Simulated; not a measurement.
# How long does CCSD(T) take for CH4BFO2S?

CH4BFO2S has 10 atoms, and is taken here as neutral and with spin multiplicity 1. A run at the CCSD(T)/def2-TZVPP level (253 basis functions) needed 4.3 min, on 4 threads of an Arm Neoverse V1.

Neighbour distances include: B–S 1.97 Å, C–O 1.31 Å, B–F 1.37 Å, B–C 1.59 Å. Single points, run with an electronic-structure code. Each one ran with 4 threads of an Arm Neoverse V1.

| Method | Basis | Energy (hartree) | Correlation energy (hartree) | HOMO–LUMO gap (eV) | Dipole (D) | Wall time | Notes |
| --- | --- | --- | --- | --- | --- | --- | --- |
| LDA | def2-TZVPP (253 functions) | −710.33391 | – | 3.15 | – | 1.4 s |  |
| BLYP-D4 | def2-TZVPP (253 functions) | −713.99819 | – | 3.19 | – | 2.4 s |  |
| B97M-V | def2-TZVPP (253 functions) | −713.86820 | – | 3.81 | – | 9.5 s |  |
| r²SCAN-D4 | def2-TZVPP (253 functions) | −713.86632 | – | 3.70 | 6.94 | 5.5 s | also forces |
| HSE06-D4 | def2-TZVPP (253 functions) | −713.55139 | – | 4.58 | – | 3.4 s |  |
| PBE0-D4 | def2-TZVPP (253 functions) | −713.57337 | – | 5.35 | – | 3.2 s |  |
| ωB97X-V | def2-TZVPP (253 functions) | −713.87458 | – | 9.77 | – | 8.5 s |  |
| PBE-QIDH | def2-TZVPP (253 functions) | −713.43515 | – | – | – | 6.5 s | 10 frozen orbitals |
| MP2 | def2-QZVPP (475 functions) | −713.05080 | −1.26375 | – | – | 27 s | 10 frozen orbitals |
| RPA@PBE | def2-TZVPP (253 functions) | −713.51805 | −1.83734 | – | – | 6.5 s | 10 frozen orbitals |
| CCSD(T) | def2-TZVPP (253 functions) | −713.00836 | −1.24656 | – | – | 4.3 min | 10 frozen orbitals |

On like hardware and at like settings, PBE-QIDH/def2-TZVPP took about 4.8 times as long as LDA/def2-TZVPP, RPA@PBE/def2-TZVPP about 4.8 times and CCSD(T)/def2-TZVPP about 190 times. No ratio to LDA/def2-TZVPP is drawn for r²SCAN-D4/def2-TZVPP or MP2/def2-QZVPP, since the runs differ in settings.

The CCSD(T)/def2-TZVPP run was launched with `dft run in.yaml --threads 4 --pin off --events-out ev --progress --plain --max-ram 10444MiB`.

Times are wall-clock times, each measured once on a host shared with other jobs, which makes it rough. The program was a development build of December 2026, and later builds may differ in speed. Unless noted, its times include a search for a lower state from other starts. The results hold for the settings shown, and need not be converged.
